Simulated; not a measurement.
# Na3Cd: results and run times by method

The system is a crystal of composition Na3Cd. A relaxation of cell and atoms at the r²SCAN level (4 atoms, 10×10×10 k mesh) took 65 s, on 1 thread of an Arm Neoverse V2. Every run below took under five minutes.

Starting cell: 4 atoms, space group Fm-3m, edges of 5.482 Å, angles of 60°, 29.12 Å³ per atom. Relaxations of cell and atoms, computed with an electronic-structure code. Settings: a 10×10×10 k mesh; no spin polarisation. Hardware for each run: 1 thread of an Arm Neoverse V2.
- PBE-D3(BJ) (plane waves to 420 eV with PAW; also fields on a grid): 37 s; relaxed volume 27.53 Å³/atom, no gap
- PBEsol (plane waves to 420 eV with PAW; also fields on a grid): 26 s; relaxed volume 28.71 Å³/atom, no gap
- r²SCAN (plane waves to 500 eV with PAW): 65 s; relaxed volume 29.32 Å³/atom, no gap

No ratio to PBE-D3(BJ) is drawn for r²SCAN, since the runs differ in settings.

The r²SCAN run was launched with `dft run input.yaml --threads 1 --pin off --max-ram 2560MiB --backend cpu --events-out ev --progress --plain --runs-dir out`.

Each time is the wall time of a single run on a shared host, where other jobs can slow it. The times of the program are those of a development build of December 2026. The results hold for the settings shown, and need not be converged.
